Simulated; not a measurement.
# Cu2O3: results and run times by method

The system is a crystal of composition Cu2O3. A run at the r²SCAN level (5 atoms, 12×12×6 k mesh) needed 11 s, on 1 thread of an Intel Xeon 6975P-C (Granite Rapids). Every run below took under a minute.

Starting cell: 5 atoms, space group P-3m1, edges of 3.258, 3.258 and 4.962 Å, angles of 90°, 90° and 120°, 9.12 Å³ per atom. Relaxation of cell and atoms, computed with an electronic-structure code. Further output: populations. Settings: plane waves to 420 eV with PAW; a 4×4×3 k mesh; spin-polarised. PBE took 32 s on 1 thread of an Intel Xeon 6975P-C (Granite Rapids). Result: relaxed volume 10.36 Å³/atom, no gap, net moment 0.41 μB.

Another cell: 5 atoms, space group P-3m1, edges of 2.988, 2.988 and 6.938 Å, angles of 90°, 90° and 120°, 10.73 Å³ per atom. Single point with forces and stress, run with an electronic-structure code. Settings: plane waves to 500 eV with PAW; a 12×12×6 k mesh; no spin polarisation. r²SCAN took 11 s on 1 thread of an Intel Xeon 6975P-C (Granite Rapids). Result: no gap, pressure −7.2 GPa, largest force 0.338 eV/Å.

The r²SCAN run was launched with `dft run input.yaml --threads 1 --pin off --max-ram 2560MiB --backend cpu --events-out ev --progress --plain --runs-dir out`.

Times are wall-clock times, each measured once on a shared host, where other jobs can slow it. The program was a development build of December 2026, and later builds may differ in speed. The 4×4×3 mesh is coarse, and a denser one would cost more. Results belong to these settings; their convergence is not shown here.
